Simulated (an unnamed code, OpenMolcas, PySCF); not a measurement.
# C3H9ClSn: results and run times by method

C3H9ClSn (SMILES [CH3][Sn]([CH3])([CH3])[Cl]) has 14 atoms, and is taken here as neutral and with spin multiplicity 1. A run at the CCSD(T)/def2-TZVPP level (311 basis functions) took 13 s in the unnamed code, on one NVIDIA H100 GPU and 2 threads of an AMD EPYC 7R13 (Zen 3).

Neighbour distances: Sn–Cl 2.36 Å, Sn–C 2.13 Å, C–H 1.09 Å. Single points, run with the unnamed code. Settings: core potential. Hardware for each run: one NVIDIA H100 GPU and 2 threads of an AMD EPYC 7R13 (Zen 3).

| Method | Basis | Energy (hartree) | Correlation energy (hartree) | HOMO–LUMO gap (eV) | Dipole (D) | Wall time | Notes |
| --- | --- | --- | --- | --- | --- | --- | --- |
| BLYP-D4 | def2-TZVPP (311 functions) | −794.24008 | – | 5.76 | – | 9.0 s |  |
| revPBE-D4 | def2-TZVPP (311 functions) | −794.30768 | – | 5.93 | – | 10 s |  |
| B97M-V | def2-TZVPP (311 functions) | −794.24321 | – | 6.50 | – | 16 s |  |
| r²SCAN-D4 | def2-TZVPP (311 functions) | −794.33390 | – | 6.56 | 3.34 | 12 s | also forces |
| HSE06-D4 | def2-TZVPP (311 functions) | −794.05179 | – | 7.32 | – | 8.5 s |  |
| PBE0-D4 | def2-TZVPP (311 functions) | −794.06975 | – | 8.09 | – | 14 s |  |
| r²SCAN0-D4 | def2-TZVPP (311 functions) | −794.29510 | – | 8.54 | – | 12 s |  |
| PBE-QIDH | def2-TZVPP (311 functions) | −793.77002 | – | – | – | 11 s | 12 frozen orbitals |
| MP2 | def2-QZVPP (593 functions) | −793.16154 | −1.32807 | – | – | 13 s | 12 frozen orbitals |
| RPA@PBE | def2-TZVPP (311 functions) | −793.45605 | −1.70212 | – | – | 16 s | 12 frozen orbitals |
| CCSD(T) | def2-TZVPP (311 functions) | −792.96435 | −1.15160 | – | – | 13 s | 12 frozen orbitals |

No ratio to BLYP-D4/def2-TZVPP is drawn for the higher levels, because of different settings or a GPU on a shared host. A busy host probably lengthened these runs.

Neighbour distances: Sn–Cl 2.36 Å, Sn–C 2.13 Å, C–H 1.09 Å. Single points, computed with PySCF 2.14.0. Hardware for each run: 1 thread of an Intel Xeon at 2.5 GHz (Skylake/Cascade Lake).

| Method | Basis | Energy (hartree) | Correlation energy (hartree) | HOMO–LUMO gap (eV) | Dipole (D) | Notes |
| --- | --- | --- | --- | --- | --- | --- |
| HF | def2-SVP (131 functions) | −791.50858 | – | 14.28 | 3.50 | core potential; also forces |
| PBE0 | def2-SVP (131 functions) | −793.75324 | – | 8.33 | 3.28 | core potential; also forces |
| B2PLYP | STO-3G (60 functions) | −6538.09483 | – | – | – | 26 frozen orbitals |
| CCSD(T) | 3-21G (89 functions) | −6572.28980 | −0.43155 | – | – | 26 frozen orbitals |

Another geometry was used too. Neighbour distances: Sn–Cl 2.33 Å, Sn–C 2.20 to 2.21 Å, C–H 1.08 Å. Single points, computed with OpenMolcas 26.06. Settings: DKH2. Each run used 1 thread of an Arm Neoverse V1.

| Method | Basis | Energy (hartree) | Correlation energy (hartree) | HOMO–LUMO gap (eV) | Dipole (D) | Notes |
| --- | --- | --- | --- | --- | --- | --- |
| M06 | ANO-RCC-VDZP (148 functions) | −6756.76390 | – | 7.09 | 3.26 | also forces |
| MP2 | ANO-RCC-VDZP (148 functions) | −6753.50546 | −1.14592 | – | – | 13 frozen orbitals |
| CCSD(T) | ANO-RCC-VDZ (89 functions) | −6752.69841 | −0.43924 | – | – | 26 frozen orbitals |

No ratio to M06/ANO-RCC-VDZP is drawn for MP2/ANO-RCC-VDZP or CCSD(T)/ANO-RCC-VDZ, since the runs differ in settings.

The CCSD(T)/def2-TZVPP run was launched with `dft run in.yaml --threads 2 --pin off --events-out ev --progress --plain --max-ram 32768MiB --backend cuda --devices 0, --max-vram 18GiB`.

Each time is the wall time of a single run on a host shared with other jobs, which makes it rough. Other jobs may have used the GPU too. The unnamed code was a development build of December 2026, and later builds may differ in speed. Unless noted, its times include a search for a lower state from other starts. Results belong to these settings; their convergence is not shown here.
